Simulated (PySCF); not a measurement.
How long does CCSD(T) take for AlSiH7O4?

AlSiH7O4 has 13 atoms, and is taken here as neutral and with spin multiplicity 1. A run at the CCSD(T)/def2-SVP level (127 basis functions) needed 63 s in PySCF, on 2 threads of an Intel Xeon 6975P-C (Granite Rapids). Every run below took under five minutes.

Neighbour distances: Si–O 1.62 to 1.64 Å, Al–O 1.87 Å, Al–H 1.58 to 1.80 Å, O–H 0.96 to 1.19 Å. The geometry comes from a search for a transition state. Single points, run with PySCF 2.14.0. Settings: density fitting. Each run used 2 threads of an Intel Xeon 6975P-C (Granite Rapids).

Method     Basis                       Energy (hartree)  Correlation energy (hartree)  HOMO–LUMO gap (eV)  Dipole (D)  Wall time  Notes
PBE-D4     def2-TZVPP (306 functions)  −836.77723        –                             5.42                2.34        20 s
SVWN5      def2-TZVPP (306 functions)  −833.01681        –                             5.23                2.30        14 s
r²SCAN-D4  def2-TZVPP (306 functions)  −837.19428        –                             6.16                2.37        37 s
B3LYP-D4   def2-TZVPP (306 functions)  −837.45177        –                             7.10                2.29        17 s
PBE0-D4    def2-TZVPP (306 functions)  −836.83061        –                             7.53                2.29        17 s
ωB97M-V    def2-TZVPP (306 functions)  −837.25505        –                             11.29               2.33        1.8 min
PBE-QIDH   def2-TZVPP (306 functions)  −836.61928        –                             –                   –           17 s       14 frozen orbitals
MP2        def2-TZVPP (306 functions)  −835.92755        −1.18994                      –                   –           4.5 s      14 frozen orbitals
CCSD(T)    def2-SVP (127 functions)    −835.13102        −0.99090                      –                   –           63 s       14 frozen orbitals

On like hardware and at like settings, ωB97M-V/def2-TZVPP took about 5.5 times as long as PBE-D4/def2-TZVPP, PBE-QIDH/def2-TZVPP about 0.85 times and MP2/def2-TZVPP about 0.22 times. A ratio under one can come from fewer iterations or a quieter host. No ratio to PBE-D4/def2-TZVPP is drawn for CCSD(T)/def2-SVP, since the runs differ in settings.

The CCSD(T)/def2-SVP run was launched with:
    python input.py

Times are wall-clock times, each measured once on a host shared with other jobs, which makes it rough. Results belong to these settings; their convergence is not shown here.
